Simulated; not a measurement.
The cost of calculations on GeSiH6O4

GeSiH6O4 (SMILES O[SiH2][O][GeH]([OH])[OH]) has 12 atoms, and is taken here as neutral and with spin multiplicity 1. A run at the r²SCAN-D4/def2-SVP level (136 basis functions) took 4.2 s, on 2 threads of an Arm Neoverse V1. Every run below took under ten seconds.

Neighbour distances include: Ge–O 1.71 to 1.74 Å, Si–O 1.61 to 1.63 Å, Ge–H 1.48 Å, Si–H 1.46 Å. Single points, computed with an electronic-structure code. Hardware for each run: 2 threads of an Arm Neoverse V1.

Method     Basis                     Energy (hartree)  HOMO–LUMO gap (eV)  Wall time  Notes
r²SCAN-D4  def2-SVP (136 functions)  −2670.38451       7.57                4.2 s      no search from other starts
HF         STO-3G (53 functions)     −2636.30170       –                   0.41 s

No ratio is drawn from the two times, since the runs differ in settings.

The r²SCAN-D4/def2-SVP run was launched with:
    dft run input.yaml --threads 2 --pin off --max-ram 6090MiB --events-out events.jsonl --progress --plain --runs-dir runs

Each time is the wall time of a single run on a host shared with other jobs, which makes it rough. The times of the program are those of a development build of December 2026. Unless noted, its times include a search for a lower state from other starts. The results hold for the settings shown, and need not be converged.
